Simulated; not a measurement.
# How long does CCSD(T) take for C3H8In?

C3H8In (SMILES CC[CH2][InH+]) has 12 atoms, and is taken here with a charge of +1 and with spin multiplicity 1. A run at the CCSD(T)/def2-SVP level (108 basis functions) finished in 14 s, on 2 threads of an Arm Neoverse V1.

Neighbour distances: In–C 2.14 Å, C–C 1.52 Å, In–H 1.69 Å, C–H 1.10 to 1.11 Å. Single points, run with an electronic-structure code. Settings: core potential. Hardware for each run: 2 threads of an Arm Neoverse V1.
- PBE0 (def2-TZVPD, 239 functions; also forces): 9.6 s; energy −308.89143 hartree, HOMO–LUMO gap 6.25 eV
- MP2 (def2-TZVPP, 255 functions; 7 frozen orbitals): 7.2 s; energy −308.06400 hartree, correlation energy −0.79818 hartree
- CCSD(T) (def2-SVP, 108 functions; 7 frozen orbitals): 14 s; energy −307.70748 hartree, correlation energy −0.57844 hartree

No ratio to PBE0/def2-TZVPD is drawn for MP2/def2-TZVPP or CCSD(T)/def2-SVP, since the runs differ in settings.

Another geometry was used too. Neighbour distances: In–C 2.37 Å, C–C 1.49 to 1.52 Å, In–H 1.85 Å, C–H 1.09 to 1.10 Å. Single point, run with an electronic-structure code. Settings: def2-SVP (108 functions); no search from other starts; core potential. r²SCAN-D4 took 2.2 s on 2 threads of an Arm Neoverse V1. Result: energy −308.88147 hartree.

The CCSD(T)/def2-SVP run was launched with `dft run input.yaml --threads 2 --pin off --max-ram 4350MiB --events-out events.jsonl --progress --plain --runs-dir runs`.

Each time is the wall time of a single run on a host shared with other jobs, which makes it rough. The times of the program are those of a development build of December 2026. Unless noted, its times include a search for a lower state from other starts. Results belong to these settings; their convergence is not shown here.
